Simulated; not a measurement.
# How long does B2GP-PLYP take for CH4ClSSi?

CH4ClSSi (SMILES C[SiH]([S])Cl) has 8 atoms, and is taken here as neutral and with spin multiplicity 4, which need not be its ground state. A run at the B2GP-PLYP/cc-pVTZ-DK level (188 basis functions) finished in 8.5 s, on 4 threads of an Intel Xeon 6975P-C (Granite Rapids).

Neighbour distances include: Si–Cl 2.06 Å, Si–S 2.11 Å, Si–C 1.86 Å, Si–H 1.48 Å. Single point, run with an electronic-structure code. Settings: cc-pVTZ-DK (188 functions); unrestricted. B2GP-PLYP (16 frozen orbitals) took 8.5 s on 4 threads of an Intel Xeon 6975P-C (Granite Rapids). Result: energy −1190.84154 hartree.

Another geometry was used too. Neighbour distances include: Si–Cl 1.97 Å, Si–S 2.19 Å, Si–C 1.96 Å, Si–H 1.36 Å. The geometry need not be a minimum. Single point, run with an electronic-structure code. Settings: 6-31G* (76 functions); unrestricted. HSE06-D3(BJ)-ATM took 4.4 s on 4 threads of an Intel Xeon 6975P-C (Granite Rapids). Result: energy −1187.67034 hartree.

The B2GP-PLYP/cc-pVTZ-DK run was launched with `dft run in.yaml --threads 4 --pin off --events-out ev --progress --plain --max-ram 10444MiB`.

Times are wall-clock times, each measured once on a shared host, where other jobs can slow it. The program was a development build of December 2026, and later builds may differ in speed. Unless noted, its times include a search for a lower state from other starts. The results hold for the settings shown, and need not be converged.
